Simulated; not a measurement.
# C2H3Br3 at 8 levels of theory: results, times and hardware

C2H3Br3 has 8 atoms, and is taken here with a charge of +1 and with spin multiplicity 2. A run at the CCSD(T)/def2-TZVPP level (248 basis functions) needed 46 s, on one NVIDIA H100 GPU and 2 threads of an AMD EPYC 7R13 (Zen 3).

Neighbour distances: C–Br 1.93 to 1.94 Å, C–C 1.50 Å, C–H 1.09 Å. Single points, computed with an electronic-structure code. Settings: unrestricted.

| Method | Basis | Energy (hartree) | Correlation energy (hartree) | Wall time | Hardware | Notes |
| --- | --- | --- | --- | --- | --- | --- |
| PBE-D4 | def2-TZVPP (248 functions) | −7798.91320 | – | 36 s | 2 threads, AMD EPYC 7R13 (Zen 3) |  |
| r²SCAN-D4 | def2-TZVPP (248 functions) | −7800.06667 | – | 71 s | 2 threads, AMD EPYC 7R13 (Zen 3) |  |
| B3LYP-D4 | def2-TZVPP (248 functions) | −7800.24927 | – | 88 s | 2 threads, AMD EPYC 7R13 (Zen 3) |  |
| PBE0-D4 | def2-TZVPP (248 functions) | −7799.16945 | – | 85 s | 2 threads, AMD EPYC 7R13 (Zen 3) |  |
| ωB97M-V | def2-TZVPP (248 functions) | −7799.66566 | – | 3.8 min | 2 threads, AMD EPYC 7R13 (Zen 3) |  |
| B2PLYP | def2-TZVPP (248 functions) | −7798.92118 | – | 1.9 min | 2 threads, AMD EPYC 7R13 (Zen 3) | 29 frozen orbitals |
| MP2 | def2-QZVPP (471 functions) | −7796.65210 | −2.10745 | 42 s | 1 × NVIDIA H100 + 2 threads, AMD EPYC 7R13 (Zen 3) | 29 frozen orbitals |
| CCSD(T) | def2-TZVPP (248 functions) | −7795.61014 | −1.21741 | 46 s | 1 × NVIDIA H100 + 2 threads, AMD EPYC 7R13 (Zen 3) | 29 frozen orbitals |

No ratio to PBE-D4/def2-TZVPP is drawn for the higher levels, because of different hardware or settings or searches for a lower state. A busy host probably lengthened the run of CCSD(T)/def2-TZVPP.

The CCSD(T)/def2-TZVPP run was launched with `dft run in.yaml --threads 2 --pin off --events-out ev --progress --plain --max-ram 20480MiB --backend cuda --devices 0, --max-vram 18GiB`.

Times are wall-clock times, each measured once on a shared host, where other jobs can slow it. Other jobs may have used the GPU too. The program was a development build of December 2026, and later builds may differ in speed. Unless noted, its times include a search for a lower state from other starts. Results belong to these settings; their convergence is not shown here.
